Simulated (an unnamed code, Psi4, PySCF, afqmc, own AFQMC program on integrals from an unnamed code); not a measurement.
How long does CCSDT(Q) take for CuNH2?

CuNH2 has 4 atoms, and is taken here as neutral and with spin multiplicity 1. A run at the CCSDT(Q)/def2-SVP level (55 basis functions) finished in 6.3 min in the unnamed code, on 1 thread of an Arm Neoverse V1.

Neighbour distances: Cu–N 1.79 Å, N–H 1.00 Å. Single points, run with the unnamed code.

Method    Basis                       Energy (hartree)  Correlation energy (hartree)  Wall time  Hardware                                           Notes
PBE       def2-SVP (55 functions)     −1695.83283       –                             4.7 s      1 thread, Intel Xeon 6975P-C (Granite Rapids)      unrestricted
B97M-V    def2-SVP (55 functions)     −1695.79461       –                             12 s       1 thread, Intel Xeon 6975P-C (Granite Rapids)      unrestricted
r²SCAN    def2-SVP (55 functions)     −1696.10160       –                             14 s       1 thread, Arm Neoverse V1                          unrestricted
HF        def2-SVP (55 functions)     −1694.23069       –                             2.7 s      1 thread, Intel Xeon 6975P-C (Granite Rapids)      unrestricted
B3LYP     def2-SVP (55 functions)     −1696.19875       –                             1.7 s      1 thread, Intel Xeon 6975P-C (Granite Rapids)      unrestricted
PBE0      def2-SVP (55 functions)     −1695.84003       –                             3.2 s      1 thread, Arm Neoverse V1                          unrestricted
ωB97M-V   def2-SVP (55 functions)     −1696.03433       –                             13 s       1 thread, Arm Neoverse V1                          unrestricted
B2PLYP    def2-SVP (55 functions)     −1695.75513       –                             3.7 s      1 thread, Intel Xeon 6975P-C (Granite Rapids)      10 frozen orbitals; unrestricted
RPA@PBE   def2-SVP (55 functions)     −1694.86327       −0.67112                      7.0 s      1 thread, Intel Xeon 6975P-C (Granite Rapids)      10 frozen orbitals; unrestricted
CCSD(T)   def2-SVP (55 functions)     −1694.70789       −0.48170                      28 s       1 thread, Intel Xeon 6975P-C (Granite Rapids)      10 frozen orbitals; unrestricted; also forces
CCSD(T)   def2-TZVPP (123 functions)  −1695.24018       −0.70576                      4.5 s      1 × NVIDIA H100 + 1 thread, AMD EPYC 7R13 (Zen 3)  10 frozen orbitals
CCSDT(Q)  def2-SVP (55 functions)     −1694.70721       −0.48101                      6.3 min    1 thread, Arm Neoverse V1                          10 frozen orbitals; unrestricted

No ratio to PBE/def2-SVP is drawn for the higher levels, because of different hardware or settings or searches for a lower state. Some correlated runs don't start from the lowest Hartree–Fock determinant. ⟨S²⟩ of the unrestricted determinant reaches 0.93, against 0.00 for a pure spin state. CCSDT(Q)/def2-SVP lies 0.68 millihartree above CCSD(T)/def2-SVP.

The geometry is the same as above. Single points, run with afqmc (an in-house AFQMC program). Settings: unrestricted; 18 correlated electrons; integrals made beforehand.

Method    Basis                     Energy (hartree)  Notes
AFQMC/HF  def2-SVP (55 functions)   −1694.72440       phaseless, with the HF trial state; statistical error 4.26 millihartree
AFQMC/HF  def2-TZVP (88 functions)  −1695.17114       phaseless, with the HF trial state; statistical error 1.70 millihartree

Another geometry was used too. Neighbour distances: Cu–N 1.83 Å, N–H 1.02 Å. Single points, computed with Psi4 1.11.

Method  Basis                        Energy (hartree)  Correlation energy (hartree)  HOMO–LUMO gap (eV)  Dipole (D)  Notes
TPSS    pcseg-2 (114 functions)      −1696.56299       –                             2.09                2.57        also forces
PBE0    cc-pVDZ (67 functions)       −1696.18277       –                             3.85                2.53
B2PLYP  aug-cc-pVDZ (100 functions)  −1696.24457       –                             –                   –           6 frozen orbitals; density fitting for correlation
MP2     aug-cc-pVDZ (100 functions)  −1695.48795       −0.92529                      –                   –           6 frozen orbitals
MP3     aug-cc-pVDZ (100 functions)  −1695.29557       −0.73292                      –                   –           6 frozen orbitals

No ratio to TPSS/pcseg-2 is drawn for the higher levels, since the runs differ in hardware or settings.

Another geometry was used too. Neighbour distances: Cu–N 1.82 Å, N–H 1.02 Å. Single points, computed with PySCF 2.14.0 (with in-house routines). Settings: ma-def2-TZVP (96 functions); density fitting. Each run used 1 thread of an Intel Xeon 6975P-C (Granite Rapids).

Method         Energy (hartree)  HOMO–LUMO gap (eV)  Dipole (D)
BP86-D3(BJ)    −1696.75186       1.73                2.14
r²SCAN-D3(BJ)  −1696.43383       2.07                2.42
HF             −1694.53404       8.55                4.64
PBE0-D3(BJ)    −1696.16895       3.75                2.96

No ratio to BP86-D3(BJ) is drawn for r²SCAN-D3(BJ) or PBE0-D3(BJ), because of different settings or a very short run.

The CCSDT(Q)/def2-SVP run was launched with:
    dft run in.yaml --threads 1 --pin off --events-out ev --progress --plain --max-ram 1843MiB

Times are wall-clock times, each measured once on a host shared with other jobs, which makes it rough. Other jobs may have used the GPU too. The unnamed code was a development build of December 2026, and later builds may differ in speed. Unless noted, its times include a search for a lower state from other starts. The results hold for the settings shown, and need not be converged.
